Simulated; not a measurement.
LaSe at 3 levels of theory: results, times and hardware

The system is a periodic cell of composition LaSe. A run at the r²SCAN level (4 atoms, 6×6×10 k mesh) needed 21 s, on 2 threads of an Arm Neoverse V1. Every run below took under a minute.

Cell: 4 atoms, edges of 5.261, 5.261 and 3.701 Å, angles of 90°, 25.61 Å³ per atom. Single points with forces, stress and populations, computed with an electronic-structure code. Settings: a 6×6×10 k mesh; no spin polarisation. Each run used 2 threads of an Arm Neoverse V1.

Method  Basis        Gap (eV)  Pressure (GPa)  Wall time  Notes
LDA     PAW, 420 eV  none      −5.3            8.0 s
PBEsol  PAW, 420 eV  none      −3.5            8.1 s
r²SCAN  PAW, 500 eV  none      0.1             21 s       also fields on a grid

No ratio to LDA is drawn for r²SCAN, since the runs differ in settings.

The r²SCAN run was launched with:
    dft run input.yaml --threads 2 --pin off --max-ram 2662MiB --backend cpu --events-out ev --progress --plain --runs-dir out

Each time is the wall time of a single run on a host shared with other jobs, which makes it rough. The times of the program are those of a development build of December 2026. Results belong to these settings; their convergence is not shown here.
